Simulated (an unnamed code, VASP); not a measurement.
# Timings for AlOI: PBEsol and r²SCAN

The system is a crystal of composition AlOI. A relaxation of cell and atoms at the r²SCAN+rVV10 level (6 atoms, 6×6×4 k mesh) needed 31 min in VASP, with 1 MPI rank on an Intel Xeon (Emerald Rapids).

Starting cell: 6 atoms, space group P6_3/mmc, edges of 4.267, 4.267 and 6.579 Å, angles of 90°, 90° and 120°, 17.29 Å³ per atom. Relaxation of cell and atoms, computed with VASP 6.6.1. Settings: plane waves to 660 eV with PAW (Al, I, O); a 6×6×4 k mesh; no spin polarisation. r²SCAN+rVV10 took 31 min with 1 MPI rank on an Intel Xeon (Emerald Rapids). Result: relaxed volume 17.63 Å³/atom, no gap.

The time of r²SCAN+rVV10 includes a first relaxation with PBE, which took 5.2 min.

Starting cell: 6 atoms, space group P6_3/mmc, edges of 4.052, 4.052 and 10.323 Å, angles of 90°, 90° and 120°, 24.47 Å³ per atom. Relaxation of cell and atoms, run with the unnamed code. Settings: plane waves to 420 eV with PAW; a 6×6×2 k mesh; no spin polarisation; PBEsol. Result: relaxed volume 17.29 Å³/atom, no gap.

Each step of the r²SCAN+rVV10 run was launched with `mpirun -np 1 vasp_std > vasp.out`.

Times are wall-clock times, each measured once on a host shared with other jobs, which makes it rough. Results belong to these settings; their convergence is not shown here.
